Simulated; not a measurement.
# C2H4InLi: results and run times by method

C2H4InLi has 8 atoms, and is taken here as neutral and with spin multiplicity 3, which need not be its ground state. A run at the PBE0/def2-TZVPD level (183 basis functions) needed 9.6 s, on 2 threads of an Arm Neoverse V1. Every run below took under ten seconds.

Neighbour distances include: In–C 2.48 Å, Li–In 2.84 Å, C–C 1.36 Å, Li–C 2.05 to 2.22 Å. Single point, run with an electronic-structure code. Settings: def2-TZVPD (183 functions); unrestricted; core potential. PBE0 took 9.6 s on 2 threads of an Arm Neoverse V1. Result: energy −276.07375 hartree.

Another geometry was used too. Neighbour distances include: In–C 2.44 Å, Li–In 2.83 Å, C–C 1.35 Å, Li–C 2.07 to 2.22 Å. Single point, computed with an electronic-structure code. Settings: def2-SVP (83 functions); unrestricted; no search from other starts; core potential. r²SCAN-D4 took 3.6 s on 2 threads of an Arm Neoverse V1. Result: energy −276.11660 hartree.

The PBE0/def2-TZVPD run was launched with `dft run input.yaml --threads 2 --pin off --max-ram 4350MiB --events-out events.jsonl --progress --plain --runs-dir runs`.

Times are wall-clock times, each measured once on a shared host, where other jobs can slow it. The program was a development build of December 2026, and later builds may differ in speed. Unless noted, its times include a search for a lower state from other starts. Results belong to these settings; their convergence is not shown here.
